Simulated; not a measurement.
# Li2S: results and run times by method

The system is a periodic cell of composition Li2S. A run at the HSE06 level (96 atoms, 1×1×1 shifted k mesh) took 79 s, on one NVIDIA H100 GPU and 2 threads of an AMD EPYC 7R13 (Zen 3).

Cell: 96 atoms, space group Fm-3m, edges of 11.314 Å, angles of 90°, 15.09 Å³ per atom. Single points with forces, populations, fields on a grid and analysis of states, run with an electronic-structure code. Settings: a 1×1×1 shifted k mesh; no spin polarisation; symmetry off. Each run used one NVIDIA H100 GPU and 2 threads of an AMD EPYC 7R13 (Zen 3).
- PBEsol (plane waves to 420 eV with PAW; also stress): 28 s; gap 3.81 eV, largest force 0.006 eV/Å
- r²SCAN (plane waves to 500 eV with PAW): 33 s; gap 4.46 eV, largest force 0.005 eV/Å
- HSE06 (plane waves to 420 eV with PAW): 79 s; gap 4.95 eV, largest force 0.005 eV/Å

No ratio to PBEsol is drawn for r²SCAN or HSE06, since the runs differ in settings. From PBEsol to HSE06 the gap goes from 3.81 to 4.95 eV.

The HSE06 run was launched with `dft run in.yaml --threads 2 --pin off --max-ram 30400MiB --runs-dir r --events-out ev --progress --plain --backend cuda --devices 0, --max-vram 18GiB`.

Times are wall-clock times, each measured once on a shared host, where other jobs can slow it. Other jobs may have used the GPU too. The times of the program are those of a development build of December 2026. Gaps are read on the k mesh, which can miss the band edges. The results hold for the settings shown, and need not be converged.
